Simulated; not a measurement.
# In5Sn2 at 3 levels of theory: results, times and hardware

In5Sn2 has 7 atoms, and is taken here with a charge of −1 and with spin multiplicity 1. A run at the PBE0-D4/def2-TZVP level (350 basis functions) finished in 22 s, on 4 threads of an Arm Neoverse V2. Every run below took under a minute.

Neighbour distances: Sn–Sn 2.94 Å, In–Sn 2.87 to 3.27 Å, In–In 3.00 to 3.50 Å. Single points, computed with an electronic-structure code. Settings: def2-TZVP (350 functions); no search from other starts; core potential. Each one ran with 4 threads of an Arm Neoverse V2.

| Method | Energy (hartree) | HOMO–LUMO gap (eV) | Wall time | Notes |
| --- | --- | --- | --- | --- |
| PBE-D4 | −1379.68344 | 0.81 | 8.5 s | started from an earlier run |
| PBE0-D4 | −1379.66055 | 1.84 | 22 s |  |
| ωB97X-V | −1379.40268 | 4.73 | 55 s | started from an earlier run |

No ratio to PBE-D4 is drawn for PBE0-D4 or ωB97X-V, because of different settings or a start from an earlier run.

The PBE0-D4 run was launched with `dft run in.yaml --threads 4 --pin off --events-out ev --progress --plain --max-ram 6963MiB`.

Each time is the wall time of a single run on a shared host, where other jobs can slow it. The times of the program are those of a development build of December 2026. Results belong to these settings; their convergence is not shown here.
